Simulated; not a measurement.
How long does CCSD(T) take for CH6AlOSi?

CH6AlOSi (SMILES C[SiH2][O][AlH+]) has 10 atoms, and is taken here with a charge of +1 and with spin multiplicity 1. A run at the CCSD(T)/def2-SVP level (94 basis functions) took 3.3 s, on 2 threads of an Arm Neoverse V1. Every run below took under ten seconds.

Neighbour distances include: Si–O 1.74 Å, Al–O 1.62 Å, Si–C 1.85 Å, Si–H 1.48 Å. Single points, computed with an electronic-structure code. Each run used 2 threads of an Arm Neoverse V1.

Method   Basis                       Energy (hartree)  Correlation energy (hartree)  Wall time  Notes
MP2      def2-TZVPP (230 functions)  −647.57716        −0.59100                      4.5 s      12 frozen orbitals
CCSD(T)  def2-SVP (94 functions)     −647.18369        −0.52820                      3.3 s      12 frozen orbitals

No cost ratio is given, since the runs differ in settings.

Another geometry was used too. Neighbour distances include: Si–O 1.83 Å, Al–O 1.60 Å, Si–C 1.89 Å, Si–H 1.46 Å. Single point, computed with an electronic-structure code. Settings: def2-SVP (94 functions); no search from other starts. r²SCAN-D4 took 1.8 s on 2 threads of an Arm Neoverse V1. Result: energy −648.28105 hartree.

The CCSD(T)/def2-SVP run was launched with:
    dft run input.yaml --threads 2 --pin off --max-ram 4350MiB --events-out events.jsonl --progress --plain --runs-dir runs

Each time is the wall time of a single run on a host shared with other jobs, which makes it rough. The times of the program are those of a development build of December 2026. Unless noted, its times include a search for a lower state from other starts. Results belong to these settings; their convergence is not shown here.
